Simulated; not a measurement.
# How long does PBE0 take for CH4F2SSi?

CH4F2SSi (SMILES CS[SiH](F)F) has 9 atoms, and is taken here as neutral and with spin multiplicity 3, which need not be its ground state. A run at the PBE0/x2c-TZVPPall level (233 basis functions) took 8.5 s, on 4 threads of an AMD EPYC 7R43 (Zen 3). Every run below took under ten seconds.

Neighbour distances include: Si–S 2.09 Å, Si–F 1.59 Å, C–S 1.82 Å, Si–H 1.47 Å. Single point with forces, run with an electronic-structure code. Settings: x2c-TZVPPall (233 functions); unrestricted. PBE0 took 8.5 s on 4 threads of an AMD EPYC 7R43 (Zen 3). Result: energy −929.37110 hartree, dipole 1.64 D.

Another geometry was used too. Neighbour distances include: Si–S 2.06 Å, Si–F 1.59 Å, C–S 1.84 Å, Si–H 1.46 Å. The geometry need not be a minimum. Single point, run with an electronic-structure code. Settings: 6-31G* (86 functions); unrestricted; no search from other starts; density fitting. PBE-QIDH (13 frozen orbitals) took 1.6 s on 4 threads of an AMD EPYC 7R43 (Zen 3). Result: energy −926.98581 hartree.

The PBE0/x2c-TZVPPall run was launched with `dft run in.yaml --threads 4 --pin off --events-out ev --progress --plain --max-ram 10444MiB`.

Each time is the wall time of a single run on a host shared with other jobs, which makes it rough. The times of the program are those of a development build of December 2026. Unless noted, its times include a search for a lower state from other starts. Results belong to these settings; their convergence is not shown here.
